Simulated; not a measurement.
# AlH2OCl2F: results and run times by method

AlH2OCl2F has 7 atoms, and is taken here as neutral and with spin multiplicity 1. A geometry optimisation at the PBE0/def2-SVP level (92 basis functions) took 56 s, on 2 threads of an Arm Neoverse V1. Every run below took under a minute.

Neighbour distances at the start include: Al–Cl 2.07 Å, Al–F 1.65 Å, Al–O 1.75 Å, Cl–H 1.33 Å. No bond of normal length joins AlHOClF and HCl, which come within 2.20 Å. Geometry optimisation, computed with an electronic-structure code. Settings: def2-SVP (92 functions). PBE0 took 56 s on 2 threads of an Arm Neoverse V1. Result: energy −1338.26498 hartree, dipole 5.20 D.

Neighbour distances at the start include: Al–Cl 2.09 Å, Al–F 1.66 Å, Al–O 1.76 Å, Cl–H 1.34 Å. No bond of normal length joins AlHOClF and HCl, which come within 2.20 Å. Geometry optimisation, computed with an electronic-structure code. Settings: 6-31G* (91 functions). PBE-D4 took 27 s on 2 threads of an AMD EPYC 7B13 (Zen 3). Result: energy −1338.60431 hartree, dipole 5.19 D.

The PBE0/def2-SVP run was launched with `dft run input.yaml --threads 2 --pin off --max-ram 3072MiB --backend cpu --events-out ev --progress --plain --runs-dir out`.

Times are wall-clock times, each measured once on a shared host, where other jobs can slow it. The times of the program are those of a development build of December 2026. Unless noted, its times include a search for a lower state from other starts. The results hold for the settings shown, and need not be converged.
